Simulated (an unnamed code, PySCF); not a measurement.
How long does PBE0 take for C4H6BCl?

C4H6BCl (SMILES CC#CCBCl) has 12 atoms, and is taken here as neutral and with spin multiplicity 1. An NMR calculation at the PBE0/pcSseg-1 level (139 basis functions) took 13 s in PySCF, on 1 thread of an Arm Neoverse V1.

Neighbour distances include: B–Cl 1.70 Å, C–C 1.20 to 1.45 Å, B–C 1.58 Å, C–H 1.09 to 1.10 Å. Single points, run with the unnamed code. Each one ran with 2 threads of an Arm Neoverse V1.

Method     Basis                     Energy (hartree)  Notes
r²SCAN-D4  def2-SVP (118 functions)  −640.63471        no search from other starts
HF         STO-3G (40 functions)     −632.03273

Neighbour distances include: B–Cl 1.70 Å, C–C 1.20 to 1.45 Å, B–C 1.58 Å, C–H 1.09 to 1.10 Å. NMR calculation with field gradients, computed with PySCF 2.14.0 (with in-house routines). Settings: pcSseg-1 (139 functions); density fitting. PBE0 took 13 s on 1 thread of an Arm Neoverse V1. Result: mean C shielding 139.4 ppm, mean H shielding 28.75 ppm, HOMO–LUMO gap 5.74 eV.

The r²SCAN-D4/def2-SVP run was launched with:
    dft run input.yaml --threads 2 --pin off --max-ram 4350MiB --events-out events.jsonl --progress --plain --runs-dir runs

Times are wall-clock times, each measured once on a shared host, where other jobs can slow it. The unnamed code was a development build of December 2026. Results belong to these settings; their convergence is not shown here.
